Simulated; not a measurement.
# What PBE and CCSD(T) cost for Si2OF

Si2OF has 4 atoms, and is taken here with a charge of −1 and with spin multiplicity 1. A run at the CCSD(T)/def2-TZVPPD level (176 basis functions) needed 51 s, on 2 threads of an Arm Neoverse V1. Every run below took under a minute.

Neighbour distances: Si–Si 2.36 Å, Si–F 1.69 Å, Si–O 1.67 to 1.78 Å. Single points, computed with an electronic-structure code. Settings: def2-TZVPPD (176 functions). Each one ran with 2 threads of an Arm Neoverse V1.
- PBE-D4: 2.5 s; energy −753.79867 hartree
- r²SCAN-D4: 6.5 s; energy −754.11987 hartree
- B3LYP-D4: 3.5 s; energy −754.29690 hartree
- PBE0-D4: 3.6 s; energy −753.83413 hartree, HOMO–LUMO gap 2.32 eV
- ωB97M-V: 12 s; energy −754.18076 hartree
- CCSD(T) (12 frozen orbitals): 51 s; energy −753.08530 hartree, correlation energy −0.75671 hartree

On like hardware and at like settings, r²SCAN-D4 took about 2.6 times as long as PBE-D4, ωB97M-V about 4.8 times and CCSD(T) about 20 times. The highest filled level lies above zero in at least one run, where the extra charge is then held only by the finite basis.

The CCSD(T) run was launched with `dft run in.yaml --threads 2 --pin off --events-out ev --progress --plain --max-ram 4352MiB`.

Times are wall-clock times, each measured once on a shared host, where other jobs can slow it. The times of the program are those of a development build of December 2026. Unless noted, its times include a search for a lower state from other starts. Results belong to these settings; their convergence is not shown here.
